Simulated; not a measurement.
# What PBE and CCSD(T) cost for CH8SeSi

CH8SeSi has 11 atoms, and is taken here as neutral and with spin multiplicity 1. A run at the CCSD(T)/def2-TZVPP level (233 basis functions) took 2.0 min, on 4 threads of an Arm Neoverse V1.

Neighbour distances include: Si–Se 2.72 Å, Si–C 1.88 Å, Se–H 1.47 to 1.85 Å, Si–H 1.48 to 1.72 Å. The geometry comes from a search for a transition state. Single points, computed with an electronic-structure code. Each one ran with 4 threads of an Arm Neoverse V1.

| Method | Basis | Energy (hartree) | Correlation energy (hartree) | HOMO–LUMO gap (eV) | Wall time | Notes |
| --- | --- | --- | --- | --- | --- | --- |
| LDA | def2-TZVPP (233 functions) | −2728.89453 | – | – | 1.1 s |  |
| PBE-D4 | def2-TZVPP (233 functions) | −2733.33935 | – | – | 1.9 s |  |
| B97M-V | def2-TZVPP (233 functions) | −2733.39594 | – | – | 9.0 s |  |
| r²SCAN-D4 | def2-TZVPP (233 functions) | −2733.84606 | – | – | 3.7 s |  |
| HF | STO-3G (40 functions) | −2701.02336 | – | – | 0.15 s |  |
| B3LYP-D4 | def2-TZVPP (233 functions) | −2733.98727 | – | – | 2.5 s |  |
| PBE0-D4 | def2-TZVPP (233 functions) | −2733.45277 | – | 5.61 | 2.9 s |  |
| ωB97M-V | def2-TZVPP (233 functions) | −2733.69723 | – | – | 8.5 s |  |
| PBE-QIDH | def2-TZVPP (233 functions) | −2733.03576 | – | – | 5.5 s | 15 frozen orbitals |
| MP2 | def2-QZVPP (456 functions) | −2732.24193 | −0.96457 | – | 22 s | 15 frozen orbitals |
| RPA@PBE | def2-TZVPP (233 functions) | −2732.25919 | −1.09164 | – | 4.3 s | 15 frozen orbitals |
| CCSD(T) | def2-TZVPP (233 functions) | −2731.92645 | −0.70808 | – | 2.0 min | 15 frozen orbitals |

At the same numerical settings on the same kind of machine, PBE-QIDH/def2-TZVPP took about 3.0 times as long as PBE-D4/def2-TZVPP, RPA@PBE/def2-TZVPP about 2.3 times and CCSD(T)/def2-TZVPP about 64 times. No ratio to PBE-D4/def2-TZVPP is drawn for MP2/def2-QZVPP, since the runs differ in settings.

The CCSD(T)/def2-TZVPP run was launched with `dft run in.yaml --threads 4 --pin off --events-out ev --progress --plain --max-ram 9574MiB`.

Times are wall-clock times, each measured once on a host shared with other jobs, which makes it rough. The program was a development build of December 2026, and later builds may differ in speed. Unless noted, its times include a search for a lower state from other starts. Results belong to these settings; their convergence is not shown here.
